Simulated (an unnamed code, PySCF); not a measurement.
# How long does CCSD(T) take for C4H5FOSi?

C4H5FOSi (SMILES O=C1C=C([SiH2]F)C1) has 12 atoms, and is taken here as neutral and with spin multiplicity 1. A run at the CCSD(T)/def2-SVP level (127 basis functions) took 28 s in the unnamed code, on 2 threads of an Intel Xeon at 2.7 GHz.

Neighbour distances include: Si–F 1.63 Å, Si–C 1.86 Å, C–O 1.20 Å, C–C 1.36 to 1.56 Å. Single points, run with the unnamed code. Hardware for each run: 2 threads of an Intel Xeon at 2.7 GHz.

| Method | Basis | Energy (hartree) | Correlation energy (hartree) | Wall time | Notes |
| --- | --- | --- | --- | --- | --- |
| MP2 | def2-TZVPP (298 functions) | −618.99374 | −1.21912 | 15 s | 11 frozen orbitals |
| CCSD(T) | def2-SVP (127 functions) | −618.32816 | −1.05341 | 28 s | 11 frozen orbitals |

No cost ratio is given, since the runs differ in settings.

Another geometry was used too. Neighbour distances include: Si–F 1.61 Å, Si–C 1.88 Å, C–O 1.20 Å, C–C 1.35 to 1.54 Å. NMR calculation with field gradients, run with PySCF 2.14.0 (with in-house routines). Settings: pcSseg-1 (151 functions); density fitting; PBE0. Result: mean C shielding 39.2 ppm, mean H shielding 26.67 ppm, HOMO–LUMO gap 5.43 eV.

Another geometry was used too. Neighbour distances include: Si–F 1.61 Å, Si–C 1.87 Å, C–O 1.20 Å, C–C 1.35 to 1.54 Å. Single point, run with the unnamed code. Settings: def2-SVP (127 functions); no search from other starts. r²SCAN-D4 took 2.9 s on 2 threads of an Intel Xeon at 2.7 GHz. Result: energy −619.45051 hartree.

The CCSD(T)/def2-SVP run was launched with `dft run input.yaml --threads 2 --pin off --max-ram 4350MiB --events-out events.jsonl --progress --plain --runs-dir runs`.

Times are wall-clock times, each measured once on a shared host, where other jobs can slow it. The times of the unnamed code are those of a development build of December 2026. Unless noted, its times include a search for a lower state from other starts. Results belong to these settings; their convergence is not shown here.
